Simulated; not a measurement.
# The cost of calculations on Cu4S4

Cu4S4 has 8 atoms, and is taken here as neutral and with spin multiplicity 3, which need not be its ground state. A run at the PBE0-D4/def2-SVP level (196 basis functions) needed 41 s, on 4 threads of an Arm Neoverse V2. Every run below took under five minutes.

Neighbour distances: Cu–Cu 2.48 to 2.74 Å, Cu–S 2.17 to 2.68 Å, S–S 2.20 Å. Single points, run with an electronic-structure code. Settings: def2-SVP (196 functions); unrestricted; no search from other starts. Each one ran with 4 threads of an Arm Neoverse V2.
- PBE-D4 (started from an earlier run): 34 s; energy −8152.06188 hartree
- r²SCAN-D4 (started from an earlier run): 95 s; energy −8153.57868 hartree
- PBE0-D4: 41 s; energy −8152.16652 hartree

No ratio to PBE-D4 is drawn for r²SCAN-D4 or PBE0-D4, because of different settings or a start from an earlier run.

The PBE0-D4 run was launched with `dft run in.yaml --threads 4 --pin off --events-out ev --progress --plain --max-ram 4787MiB`.

Times are wall-clock times, each measured once on a shared host, where other jobs can slow it. The times of the program are those of a development build of December 2026. The results hold for the settings shown, and need not be converged.
